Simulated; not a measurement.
# Timings for Si2H2TeF: HF and r²SCAN

Si2H2TeF (SMILES F[Si](=[SiH+])[TeH]) has 6 atoms, and is taken here with a charge of +1 and with spin multiplicity 1. A run at the r²SCAN-D4/def2-SVP level (86 basis functions) took 1.5 s, on 1 thread of an Intel Xeon 6975P-C (Granite Rapids). Every run below took under ten seconds.

Neighbour distances include: Si–Te 2.49 Å, Si–Si 2.33 Å, Si–F 1.61 Å, Te–H 1.63 Å. Single points, run with an electronic-structure code. Hardware for each run: 1 thread of an Intel Xeon 6975P-C (Granite Rapids).
- r²SCAN-D4 (def2-SVP, 86 functions; no search from other starts; core potential): 1.5 s; energy −947.50212 hartree, HOMO–LUMO gap 1.75 eV
- HF (STO-3G, 52 functions): 0.42 s; energy −7217.34204 hartree

No cost ratio is given, since the runs differ in settings.

The r²SCAN-D4/def2-SVP run was launched with `dft run input.yaml --threads 1 --pin off --max-ram 2610MiB --events-out events.jsonl --progress --plain --runs-dir runs`.

Times are wall-clock times, each measured once on a shared host, where other jobs can slow it. The program was a development build of December 2026, and later builds may differ in speed. Unless noted, its times include a search for a lower state from other starts. The results hold for the settings shown, and need not be converged.
